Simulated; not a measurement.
# AlGeH2Cl2: results and run times by method

AlGeH2Cl2 has 6 atoms, and is taken here as neutral and with spin multiplicity 2. A run at the r²SCAN-D4/def2-SVP level (96 basis functions) took 1.9 s, on 2 threads of an Intel Xeon Gold 6455B (Sapphire Rapids).

Neighbour distances: Ge–Cl 2.13 Å, Al–Ge 2.58 Å, Al–Cl 2.02 Å, Al–H 1.55 to 1.65 Å. Single points, run with an electronic-structure code. Settings: unrestricted. Hardware for each run: 2 threads of an Intel Xeon Gold 6455B (Sapphire Rapids).
- r²SCAN-D4 (def2-SVP, 96 functions; no search from other starts): 1.9 s; energy −3240.38876 hartree
- HF (STO-3G, 47 functions): 0.34 s; energy −3201.15577 hartree

No cost ratio is given, since the runs differ in settings.

The r²SCAN-D4/def2-SVP run was launched with `dft run input.yaml --threads 2 --pin off --max-ram 4350MiB --events-out events.jsonl --progress --plain --runs-dir runs`.

Times are wall-clock times, each measured once on a host shared with other jobs, which makes it rough. The program was a development build of December 2026, and later builds may differ in speed. Unless noted, its times include a search for a lower state from other starts. The results hold for the settings shown, and need not be converged.
